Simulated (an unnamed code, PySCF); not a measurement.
# Timings for Ge2SiH7F: CCSD(T) and more

Ge2SiH7F (SMILES [F][GeH]([SiH3])[GeH3]) has 11 atoms, and is taken here as neutral and with spin multiplicity 1. A run at the CCSD(T)/def2-SVP level (131 basis functions) finished in 25 s in the unnamed code, on 2 threads of an Intel Xeon Platinum 8259CL (Cascade Lake).

Neighbour distances include: Ge–Ge 2.43 Å, Ge–Si 2.39 Å, Ge–F 1.76 Å, Ge–H 1.54 Å. NMR calculations, run with PySCF 2.14.0 (with in-house routines). Settings: pcSseg-1 (158 functions); density fitting. Hardware for each run: 1 thread of an Arm Neoverse V1.

| Method | Mean H shielding (ppm) | HOMO–LUMO gap (eV) |
| --- | --- | --- |
| OPBE | 27.08 | 5.39 |
| PBE | 26.97 | 5.21 |
| B3LYP | 27.30 | 6.77 |
| CAM-B3LYP | 27.27 | 9.44 |
| PBE0 | 27.13 | 7.16 |

Neighbour distances include: Ge–Ge 2.43 Å, Ge–Si 2.39 Å, Ge–F 1.76 Å, Ge–H 1.54 Å. Single points, run with the unnamed code. Hardware for each run: 2 threads of an Intel Xeon Platinum 8259CL (Cascade Lake).

| Method | Basis | Energy (hartree) | Correlation energy (hartree) | Wall time | Notes |
| --- | --- | --- | --- | --- | --- |
| MP2 | def2-TZVPP (267 functions) | −4544.17452 | −0.89885 | 11 s | 24 frozen orbitals |
| CCSD(T) | def2-SVP (131 functions) | −4543.32413 | −0.81197 | 25 s | 24 frozen orbitals |

No ratio is drawn from the two times, since the runs differ in settings.

Another geometry was used too. Neighbour distances include: Ge–Ge 2.42 Å, Ge–Si 2.38 Å, Ge–F 1.80 Å, Ge–H 1.50 to 1.54 Å. Single point, run with the unnamed code. Settings: def2-SVP (131 functions); no search from other starts. r²SCAN-D4 took 2.7 s on 2 threads of an Intel Xeon Platinum 8259CL (Cascade Lake). Result: energy −4546.80045 hartree, HOMO–LUMO gap 5.59 eV.

The CCSD(T)/def2-SVP run was launched with `dft run input.yaml --threads 2 --pin off --max-ram 5220MiB --events-out events.jsonl --progress --plain --runs-dir runs`.

Each time is the wall time of a single run on a shared host, where other jobs can slow it. The times of the unnamed code are those of a development build of December 2026. Unless noted, its times include a search for a lower state from other starts. The results hold for the settings shown, and need not be converged.
